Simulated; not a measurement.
# How long does r²SCAN take for C6H5ClO?

C6H5ClO (SMILES ClC1=CC2C=CC1O2) has 13 atoms, and is taken here as neutral and with spin multiplicity 1. A run at the r²SCAN-D4/def2-SVP level (141 basis functions) finished in 1.8 s, on 4 threads of an Arm Neoverse V2.

Neighbour distances: C–Cl 1.69 Å, C–O 1.42 Å, C–C 1.32 to 1.54 Å, C–H 1.07 to 1.08 Å. Single points, run with an electronic-structure code. Each run used 4 threads of an Arm Neoverse V2.

| Method | Basis | Energy (hartree) | Wall time | Notes |
| --- | --- | --- | --- | --- |
| r²SCAN-D4 | def2-SVP (141 functions) | −766.39529 | 1.8 s | no search from other starts |
| HF | STO-3G (49 functions) | −755.67755 | 0.20 s |  |

No cost ratio is given, since the runs differ in settings.

The r²SCAN-D4/def2-SVP run was launched with `dft run input.yaml --threads 4 --pin off --max-ram 7830MiB --events-out events.jsonl --progress --plain --runs-dir runs`.

Each time is the wall time of a single run on a shared host, where other jobs can slow it. The program was a development build of December 2026, and later builds may differ in speed. Unless noted, its times include a search for a lower state from other starts. Results belong to these settings; their convergence is not shown here.
